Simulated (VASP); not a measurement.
# What PBE and r²SCAN cost for IrS

The system is a crystal of composition IrS. A run at the r²SCAN level (4 atoms, 11×11×6 k mesh) took 13 min in VASP, with 1 MPI rank on an Intel Xeon.

Cell: 4 atoms, space group P6_3mc, edges of 3.608, 3.608 and 5.660 Å, angles of 90°, 90° and 120°, 15.95 Å³ per atom. Single point with forces, stress and populations, run with VASP 6.6.1. Settings: plane waves to 500 eV with PAW (Ir, S); an 8×8×5 k mesh; noncollinear spin. PBE took 11 min with 1 MPI rank on an Intel Xeon (Emerald Rapids). Result: no gap, pressure −5.3 GPa, largest force 0.190 eV/Å.

Another cell: 4 atoms, space group P6_3mc, edges of 3.539, 3.539 and 5.552 Å, angles of 90°, 90° and 120°, 15.06 Å³ per atom. Single point with forces and stress, computed with VASP 6.6.1. Settings: plane waves to 550 eV with PAW (Ir, S); an 11×11×6 k mesh; no spin polarisation. r²SCAN took 13 min with 1 MPI rank on an Intel Xeon. Result: no gap, pressure 2.9 GPa, largest force 0.427 eV/Å.

The time of r²SCAN includes a first step with PBE, which took 2.9 min.

Each step of the r²SCAN run was launched with `mpirun -np 1 vasp_std > vasp.out`.

Each time is the wall time of a single run on a shared host, where other jobs can slow it. The results hold for the settings shown, and need not be converged.
